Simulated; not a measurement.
GeSi2H3OF at 2 levels of theory: results, times and hardware

GeSi2H3OF has 8 atoms, and is taken here as neutral and with spin multiplicity 1. A run at the r²SCAN-D4/def2-SVP level (111 basis functions) needed 2.4 s, on 2 threads of an Arm Neoverse V1. Every run below took under ten seconds.

Neighbour distances include: Ge–O 1.75 Å, Si–Si 2.32 Å, Si–F 1.65 Å, Si–O 1.67 Å. Single points, computed with an electronic-structure code. Each run used 2 threads of an Arm Neoverse V1.

Method     Basis                     Energy (hartree)  Wall time  Notes
r²SCAN-D4  def2-SVP (111 functions)  −2832.15908       2.4 s      no search from other starts
HF         STO-3G (49 functions)     −2796.50813       0.30 s

No ratio is drawn from the two times, since the runs differ in settings.

The r²SCAN-D4/def2-SVP run was launched with:
    dft run input.yaml --threads 2 --pin off --max-ram 4350MiB --events-out events.jsonl --progress --plain --runs-dir runs

Times are wall-clock times, each measured once on a host shared with other jobs, which makes it rough. The times of the program are those of a development build of December 2026. Unless noted, its times include a search for a lower state from other starts. Results belong to these settings; their convergence is not shown here.
